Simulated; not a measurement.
# How long does PBE0 take for NbF6?

NbF6 has 7 atoms, and is taken here with a charge of −1 and with spin multiplicity 3, which need not be its ground state. A run at the PBE0-D4/def2-TZVPD level (280 basis functions) took 45 s, on 4 threads of an Arm Neoverse V1.

Neighbour distances: Nb–F 1.90 Å. Single points, computed with an electronic-structure code. Settings: def2-TZVPD (280 functions); unrestricted; no search from other starts; core potential. Hardware for each run: 4 threads of an Arm Neoverse V1.

| Method | Energy (hartree) | Wall time | Notes |
| --- | --- | --- | --- |
| PBE-D4 | −656.06491 | 24 s | started from an earlier run |
| r²SCAN-D4 | −656.38594 | 58 s | started from an earlier run |
| PBE0-D4 | −655.98381 | 45 s |  |

No ratio to PBE-D4 is drawn for r²SCAN-D4 or PBE0-D4, because of different settings or a start from an earlier run. The highest filled level lies above zero in at least one run, where the extra charge is then held only by the finite basis.

The PBE0-D4 run was launched with `dft run in.yaml --threads 4 --pin off --events-out ev --progress --plain --max-ram 4787MiB`.

Times are wall-clock times, each measured once on a host shared with other jobs, which makes it rough. The program was a development build of December 2026, and later builds may differ in speed. Results belong to these settings; their convergence is not shown here.
